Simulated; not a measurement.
# The cost of calculations on CuGaBr4

The system is a crystal of composition CuGaBr4. A relaxation of cell and atoms at the r²SCAN+rVV10 level (6 atoms, 4×6×4 k mesh) finished in 56 s, on 2 threads of an AMD EPYC 9R45 (Zen 5). Every run below took under a minute.

Starting cell: 6 atoms, space group P2/m, edges of 6.345, 3.717 and 6.433 Å, angles of 90°, 89.9° and 90°, 25.29 Å³ per atom. Relaxation of cell and atoms, run with an electronic-structure code. Settings: plane waves to 500 eV with PAW; a 4×6×4 k mesh; no spin polarisation. r²SCAN+rVV10 took 56 s on 2 threads of an AMD EPYC 9R45 (Zen 5). Result: relaxed volume 24.61 Å³/atom, gap 0.50 eV.

Starting cell: 6 atoms, space group P2/m, edges of 6.388, 3.993 and 6.973 Å, angles of 90°, 90.2° and 90°, 29.64 Å³ per atom. Relaxation of cell and atoms, computed with an electronic-structure code. Settings: plane waves to 420 eV with PAW; a 4×6×4 k mesh; no spin polarisation. PBEsol took 15 s on 2 threads of an AMD EPYC 9R45 (Zen 5). Result: relaxed volume 25.29 Å³/atom, gap 0.31 eV.

The r²SCAN+rVV10 run was launched with `dft run input.yaml --threads 2 --pin off --max-ram 2211MiB --backend cpu --events-out ev --progress --plain --runs-dir out`.

Times are wall-clock times, each measured once on a shared host, where other jobs can slow it. The times of the program are those of a development build of December 2026. Gaps are read on the k mesh, which can miss the band edges. The results hold for the settings shown, and need not be converged.
